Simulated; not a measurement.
# Timings for Sr2ZrTiO6: PBEsol and HSE06

The system is a periodic cell of composition Sr2ZrTiO6. A run at the HSE06 level (40 atoms, 1×1×1 shifted k mesh) needed 14 s, on one NVIDIA H100 GPU and 4 threads of an AMD EPYC 7R13 (Zen 3).

Cell: 40 atoms, edges of 7.982 Å, angles of 90°, 12.71 Å³ per atom. Single point with forces, populations, fields on a grid and analysis of states, run with an electronic-structure code. Settings: plane waves to 420 eV with PAW; a 1×1×1 shifted k mesh; no spin polarisation; symmetry off. HSE06 took 14 s on one NVIDIA H100 GPU and 4 threads of an AMD EPYC 7R13 (Zen 3). Result: gap 4.95 eV, largest force 0.091 eV/Å.

Starting cell: 40 atoms, space group P1, edges of 8.021 Å, angles of 90°, 12.90 Å³ per atom. Relaxation of the atoms and part of the cell, computed with an electronic-structure code. Further output: populations. Settings: plane waves to 420 eV with PAW; a 1×1×1 shifted k mesh; no spin polarisation; symmetry off. PBEsol took 22 s on one NVIDIA H100 GPU and 4 threads of an AMD EPYC 7R13 (Zen 3). Result: relaxed volume 12.71 Å³/atom, gap 3.30 eV.

The HSE06 run was launched with `dft run in.yaml --threads 4 --pin off --max-ram 42750MiB --runs-dir r --events-out ev --progress --plain --backend cuda --devices 0, --max-vram 37GiB`.

Each time is the wall time of a single run on a host shared with other jobs, which makes it rough. Other jobs may have used the GPU too. The times of the program are those of a development build of December 2026. Gaps are read on the k mesh, which can miss the band edges. The 1×1×1 mesh is coarse, and a denser one would cost more. The results hold for the settings shown, and need not be converged.
